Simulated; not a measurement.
# Timings for CH6BFGeS: PBE, CCSD(T) and more

CH6BFGeS (SMILES BS[CH](F)[GeH3]) has 11 atoms, and is taken here as neutral and with spin multiplicity 1. A run at the CCSD(T)/def2-TZVPP level (267 basis functions) finished in 5.6 min, on 4 threads of an Arm Neoverse V1.

Neighbour distances include: Ge–C 1.99 Å, C–S 1.81 Å, B–S 1.76 Å, C–F 1.38 Å. Single points, run with an electronic-structure code. Each run used 4 threads of an Arm Neoverse V1.

| Method | Basis | Energy (hartree) | Correlation energy (hartree) | HOMO–LUMO gap (eV) | Dipole (D) | Wall time | Notes |
| --- | --- | --- | --- | --- | --- | --- | --- |
| PBE-D4 | def2-TZVPP (267 functions) | −2640.99347 | – | 4.64 | 1.44 | 3.2 s | also forces |
| r²SCAN-D4 | def2-TZVPP (267 functions) | −2641.55143 | – | 5.19 | 1.51 | 6.5 s | also forces |
| PBE0-D4 | def2-TZVPP (267 functions) | −2641.09280 | – | 6.75 | – | 4.5 s |  |
| ωB97M-V | def2-TZVPP (267 functions) | −2641.46250 | – | 10.84 | 1.56 | 16 s | also forces |
| ωB97X-V | def2-TZVPP (267 functions) | −2641.37051 | – | 11.19 | – | 11 s |  |
| B2PLYP | def2-TZVPP (267 functions) | −2641.05289 | – | – | – | 8.0 s | 17 frozen orbitals |
| MP2 | def2-QZVPP (510 functions) | −2639.78793 | −1.28120 | – | – | 33 s | 17 frozen orbitals |
| CCSD(T) | def2-TZVPP (267 functions) | −2639.49120 | −1.04512 | – | – | 5.6 min | 17 frozen orbitals |

On like hardware and at like settings, r²SCAN-D4/def2-TZVPP took about 2.1 times as long as PBE-D4/def2-TZVPP, and ωB97M-V/def2-TZVPP about 5.1 times. No ratio to PBE-D4/def2-TZVPP is drawn for the other higher levels, since the runs differ in settings.

The CCSD(T)/def2-TZVPP run was launched with `dft run in.yaml --threads 4 --pin off --events-out ev --progress --plain --max-ram 10444MiB`.

Times are wall-clock times, each measured once on a host shared with other jobs, which makes it rough. The times of the program are those of a development build of December 2026. Unless noted, its times include a search for a lower state from other starts. Results belong to these settings; their convergence is not shown here.
